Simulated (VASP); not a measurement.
# SrH2O2 at 3 levels of theory: results, times and hardware

The system is a crystal of composition SrH2O2. A run at the r²SCAN level (20 atoms, 2×5×4 k mesh) finished in 18 min in VASP, with 1 MPI rank on an Intel Xeon Platinum 8488C (Sapphire Rapids).

Cell: 20 atoms, space group Pnma, edges of 9.838, 3.913 and 6.011 Å, angles of 90°, 11.57 Å³ per atom. Single points with forces and stress, run with VASP 6.6.1. Settings: no spin polarisation.

| Method | Basis | k mesh | Gap (eV) | Pressure (GPa) | Largest force (eV/Å) | Wall time | Hardware | Notes |
| --- | --- | --- | --- | --- | --- | --- | --- | --- |
| PBE | PAW (H, O, Sr_sv), 520 eV | 2×5×4 | 4.22 | 2.5 | 0.414 | 11 min | 1 MPI rank, Intel Xeon Platinum 8488C (Sapphire Rapids) | also field gradients |
| PBEsol | PAW (H, O, Sr_sv), 600 eV | 2×6×4 | 4.04 | −0.3 | 0.681 | 7.0 min | 1 MPI rank, AMD EPYC (Zen 5) | also fields on a grid |
| r²SCAN | PAW (H, O, Sr_sv), 520 eV | 2×5×4 | 4.77 | 0.1 | 0.013 | 18 min | 1 MPI rank, Intel Xeon Platinum 8488C (Sapphire Rapids) | also field gradients |

With matching settings and hardware, r²SCAN took about 1.7 times as long as PBE. The gap is 0.55 eV wider with r²SCAN than with PBE. The time of r²SCAN includes a first step with PBE, which took 5.6 min.

Each step of the r²SCAN run was launched with `mpirun -np 1 vasp_std > vasp.out`.

Each time is the wall time of a single run on a shared host, where other jobs can slow it. Gaps are read on the k mesh, which can miss the band edges. The results hold for the settings shown, and need not be converged.
